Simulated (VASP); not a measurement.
# The cost of calculations on LiTi

The system is a crystal of composition LiTi. A run at the LAK level (2 atoms, 12×12×6 k mesh) took 14 min in VASP, with 1 MPI rank on an Intel Xeon Platinum 8375C (Ice Lake).

Starting cell: 2 atoms, space group Cm, edges of 2.600, 2.600 and 4.597 Å, angles of 100.7°, 100.7° and 61.4°, 13.31 Å³ per atom. Relaxation of the atoms, computed with VASP 6.6.1. Settings: plane waves to 520 eV with PAW (Li_sv, Ti_sv); a 12×12×6 k mesh; no spin polarisation. LDA took 7.9 min with 1 MPI rank on an Intel Xeon Platinum 8375C (Ice Lake). Result: no gap.

Another cell: 2 atoms, space group Cm, edges of 2.491, 2.491 and 4.405 Å, angles of 100.7°, 100.7° and 61.4°, 11.71 Å³ per atom. Single point with forces, stress and fields on a grid, computed with VASP 6.6.1. Settings: plane waves to 520 eV with PAW (Li_sv, Ti_sv); a 12×12×6 k mesh; no spin polarisation. LAK took 14 min with 1 MPI rank on an Intel Xeon Platinum 8375C (Ice Lake). Result: no gap, largest force 0.358 eV/Å.

The LAK run was launched with `mpirun -np 1 vasp_std > vasp.out`.

Times are wall-clock times, each measured once on a shared host, where other jobs can slow it. Results belong to these settings; their convergence is not shown here.
